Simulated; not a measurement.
# The cost of calculations on OsTl

The system is a crystal of composition OsTl. A run at the r²SCAN level (2 atoms, 12×12×12 k mesh) took 2.6 min, on 1 thread of an Intel Xeon at 2.5 GHz (Skylake/Cascade Lake). Every run below took under five minutes.

Cell: 2 atoms, space group R-3m, edges of 4.737 Å, angles of 37.9°, 17.98 Å³ per atom. Single points with forces and stress, computed with an electronic-structure code. Settings: a 12×12×12 k mesh; no spin polarisation. Each one ran with 1 thread of an Intel Xeon at 2.5 GHz (Skylake/Cascade Lake).

| Method | Basis | Gap (eV) | Pressure (GPa) | Wall time | Notes |
| --- | --- | --- | --- | --- | --- |
| PBE | all-electron LAPW | none | 4.5 | 3.9 min | also bands on a path |
| PBEsol | all-electron LAPW | none | −3.2 | 4.0 min | also bands on a path |
| r²SCAN | PAW with unfrozen cores, 280 eV | none | 0.0 | 2.6 min | also field gradients |

No ratio to PBE is drawn for r²SCAN, since the runs differ in settings.

Starting cell: 2 atoms, space group R-3m, edges of 5.648 Å, angles of 33.6°, 24.51 Å³ per atom. Relaxation of cell and atoms, computed with an electronic-structure code. Settings: plane waves to 500 eV with PAW; a 12×12×12 k mesh; no spin polarisation. r²SCAN took 2.7 min on 1 thread of an Arm Neoverse V1. Result: relaxed volume 17.98 Å³/atom, no gap.

The r²SCAN (single point) run was launched with `dft run input.yaml --threads 1 --pin off --max-ram 2048MiB --backend cpu --events-out ev --progress --plain --runs-dir out`.

Each time is the wall time of a single run on a shared host, where other jobs can slow it. The times of the program are those of a development build of December 2026. The results hold for the settings shown, and need not be converged.
